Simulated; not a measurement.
# KFeO2 at 2 levels of theory: results, times and hardware

The system is a crystal of composition KFeO2. A run at the r²SCAN level (8 atoms, 8×8×8 k mesh) took 8.7 min, on 1 thread of an Intel Xeon at 2.5 GHz (Skylake/Cascade Lake).

Cell: 8 atoms, space group I-42d, edges of 5.693 Å, angles of 119.5°, 119.5° and 90.8°, 16.43 Å³ per atom. Single points with forces, stress and populations, computed with an electronic-structure code. Settings: an 8×8×8 k mesh; spin-polarised. Each one ran with 1 thread of an Intel Xeon at 2.5 GHz (Skylake/Cascade Lake).

| Method | Basis | Gap (eV) | Pressure (GPa) | Net moment (μB) | Wall time | Notes |
| --- | --- | --- | --- | --- | --- | --- |
| PBE | PAW, 420 eV | none | 0.0 | 9.92 | 11 min | also bands on a path, DOS and Bader charges |
| r²SCAN | PAW, 500 eV | 0.94 | −2.9 | 10.00 | 8.7 min |  |

No ratio is drawn from the two times, since the runs differ in settings.

The r²SCAN run was launched with `dft run input.yaml --threads 1 --pin off --max-ram 2560MiB --backend cpu --events-out ev --progress --plain --runs-dir out`.

Each time is the wall time of a single run on a shared host, where other jobs can slow it. The program was a development build of December 2026, and later builds may differ in speed. With spin, its times can include a search for a lower state. Gaps are read on the k mesh, which can miss the band edges. Some runs may not have reached the lowest state. The results hold for the settings shown, and need not be converged.
